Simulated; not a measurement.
# Th4GeSi: results and run times by method

The system is a crystal of composition Th4GeSi. A run at the r²SCAN50 level (6 atoms, 4×4×4 k mesh) needed 2.2 min, on 8 threads of an Arm Neoverse V1. Every run below took under five minutes.

Cell: 6 atoms, space group I422, edges of 6.031 Å, angles of 104.6°, 104.6° and 119.7°, 27.45 Å³ per atom. Single points with forces, stress, populations and fields on a grid, run with an electronic-structure code. Settings: a 4×4×4 k mesh; no spin polarisation. Hardware for each run: 8 threads of an Arm Neoverse V1.
- PBE (plane waves to 420 eV with PAW): 2.1 s; no gap, pressure 0.5 GPa, largest force 0.075 eV/Å
- r²SCAN50 (plane waves to 500 eV with PAW; also DOS): 2.2 min; no gap, pressure 2.1 GPa, largest force 0.410 eV/Å

No cost ratio is given, since the runs differ in settings.

The r²SCAN50 run was launched with `dft run input.yaml --threads 8 --pin off --max-ram 12288MiB --backend cpu --events-out ev --progress --plain --runs-dir out`.

Each time is the wall time of a single run on a shared host, where other jobs can slow it. The times of the program are those of a development build of December 2026. Results belong to these settings; their convergence is not shown here.
